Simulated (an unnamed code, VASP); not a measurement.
BiP3Te: results and run times by method

The system is a crystal of composition BiP3Te. A relaxation of cell and atoms at the r²SCAN+rVV10 level (10 atoms, 6×6×6 k mesh) finished in 86 s in the unnamed code, on 4 threads of an Arm Neoverse V2.

Starting cell: 10 atoms, space group I4/mcm, edges of 7.188 Å, angles of 125.1°, 125.1° and 81.4°, 23.94 Å³ per atom. Relaxation of cell and atoms, run with the unnamed code. Settings: plane waves to 500 eV with PAW; a 6×6×6 k mesh; no spin polarisation. r²SCAN+rVV10 took 86 s on 4 threads of an Arm Neoverse V2. Result: relaxed volume 24.29 Å³/atom, no gap.

The cell is the same as at the start above. Single point with forces, stress and fields on a grid, computed with VASP 6.6.1. Settings: plane waves to 500 eV with PAW (Bi_d, P, Te); a 4×4×4 k mesh; no spin polarisation; PBEsol. Result: no gap, pressure 0.0 GPa, largest force 0.023 eV/Å.

The r²SCAN+rVV10 run was launched with:
    dft run input.yaml --threads 4 --pin off --max-ram 4608MiB --backend cpu --events-out ev --progress --plain --runs-dir out

Times are wall-clock times, each measured once on a shared host, where other jobs can slow it. The times of the unnamed code are those of a development build of December 2026. Results belong to these settings; their convergence is not shown here.
